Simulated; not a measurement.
# Timings for V2O2: PBE, PBE0 and more

V2O2 has 4 atoms, and is taken here with a charge of +1 and with spin multiplicity 2. A run at the PBE0-D4/def2-TZVP level (152 basis functions) took 11 s, on 4 threads of an Arm Neoverse V2, building on an earlier run.

Neighbour distances: V–V 1.85 Å, V–O 1.81 Å. Single points, computed with an electronic-structure code. Settings: def2-TZVP (152 functions); unrestricted; no search from other starts; started from an earlier run. Each run used 4 threads of an Arm Neoverse V2.
- PBE-D4: 3.3 s; energy −2037.73959 hartree
- r²SCAN-D4: 20 s; energy −2038.17343 hartree
- PBE0-D4: 11 s; energy −2037.67212 hartree

No ratio to PBE-D4 is drawn for r²SCAN-D4 or PBE0-D4, because of a start from an earlier run. ⟨S²⟩ of the unrestricted determinant reaches 1.29, against 0.75 for a pure spin state.

The PBE0-D4 run was launched with `dft run in.yaml --threads 4 --pin off --events-out ev --progress --plain --max-ram 3916MiB`.

Each time is the wall time of a single run on a shared host, where other jobs can slow it. The program was a development build of December 2026, and later builds may differ in speed. The results hold for the settings shown, and need not be converged.
